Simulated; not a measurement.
# What PBE and PBE0 cost for Al8P8H22

Al8P8H22 has 38 atoms, and is taken here as neutral and with spin multiplicity 3, which need not be its ground state. A run at the PBE0-D4/def2-TZVP level (724 basis functions) took 15 s, on one NVIDIA H100 GPU and 2 threads of an AMD EPYC 7R13 (Zen 3).

Neighbour distances: Al–P 2.38 to 2.47 Å, P–H 1.42 Å, Al–H 1.59 to 1.60 Å. Single points, computed with an electronic-structure code. Settings: def2-TZVP (724 functions); unrestricted; no search from other starts; density fitting. Each run used one NVIDIA H100 GPU and 2 threads of an AMD EPYC 7R13 (Zen 3).
- PBE-D4 (started from an earlier run): 11 s; energy −4681.58391 hartree
- PBE0-D4: 15 s; energy −4682.01183 hartree

No cost ratio is given, since the runs differ in settings.

The PBE0-D4 run was launched with `dft run in.yaml --threads 2 --pin off --events-out ev --progress --plain --max-ram 32768MiB --backend cuda --devices 0, --max-vram 18GiB`.

Each time is the wall time of a single run on a host shared with other jobs, which makes it rough. Other jobs may have used the GPU too. The program was a development build of December 2026, and later builds may differ in speed. Results belong to these settings; their convergence is not shown here.
